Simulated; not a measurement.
# CH2AlPSn at 2 levels of theory: results, times and hardware

CH2AlPSn (SMILES [CH]1=[Sn]=[P][AlH]1) has 6 atoms, and is taken here as neutral and with spin multiplicity 1. A run at the r²SCAN-D4/def2-SVP level (86 basis functions) finished in 2.6 s, on 1 thread of an Arm Neoverse V2.

Neighbour distances include: Sn–P 2.43 Å, Sn–C 2.21 Å, Al–P 2.28 Å, Al–C 1.93 Å. Single points, run with an electronic-structure code. Hardware for each run: 1 thread of an Arm Neoverse V2.

| Method | Basis | Energy (hartree) | Wall time | Notes |
| --- | --- | --- | --- | --- |
| r²SCAN-D4 | def2-SVP (86 functions) | −837.14516 | 2.6 s | no search from other starts; core potential |
| HF | STO-3G (52 functions) | −6577.66604 | 0.64 s |  |

No cost ratio is given, since the runs differ in settings.

The r²SCAN-D4/def2-SVP run was launched with `dft run input.yaml --threads 1 --pin off --max-ram 2610MiB --events-out events.jsonl --progress --plain --runs-dir runs`.

Times are wall-clock times, each measured once on a shared host, where other jobs can slow it. The times of the program are those of a development build of December 2026. Unless noted, its times include a search for a lower state from other starts. The results hold for the settings shown, and need not be converged.
